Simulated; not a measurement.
C6H14O2: results and run times by method

C6H14O2 (SMILES CCOC(C)(C)CO) has 22 atoms, and is taken here as neutral and with spin multiplicity 1. A run at the PBE0-D4/def2-TZVP level (332 basis functions) finished in 7.2 s, on 2 threads of an Intel Xeon 6975P-C (Granite Rapids). Every run below took under ten seconds.

Neighbour distances: C–O 1.40 to 1.43 Å, C–C 1.52 to 1.55 Å, O–H 0.97 Å, C–H 1.09 to 1.10 Å. Single points, run with an electronic-structure code. Hardware for each run: 2 threads of an Intel Xeon 6975P-C (Granite Rapids).

Method     Basis                     Energy (hartree)  HOMO–LUMO gap (eV)  Wall time  Notes
r²SCAN-D4  def2-SVP (182 functions)  −386.99454        7.40                2.7 s      no search from other starts
HF         STO-3G (54 functions)     −380.28577        –                   0.34 s

No ratio is drawn from the two times, since the runs differ in settings.

Another geometry was used too. Neighbour distances: C–O 1.39 to 1.43 Å, C–C 1.51 to 1.53 Å, O–H 0.97 Å, C–H 1.10 to 1.11 Å. Single point, computed with an electronic-structure code. Settings: def2-TZVP (332 functions). PBE0-D4 took 7.2 s on 2 threads of an Intel Xeon 6975P-C (Granite Rapids). Result: energy −387.21736 hartree.

The PBE0-D4/def2-TZVP run was launched with:
    dft run input.yaml --threads 2 --pin off --max-ram 5220MiB --events-out events.jsonl --progress --plain --runs-dir runs

Each time is the wall time of a single run on a shared host, where other jobs can slow it. The times of the program are those of a development build of December 2026. Unless noted, its times include a search for a lower state from other starts. The results hold for the settings shown, and need not be converged.
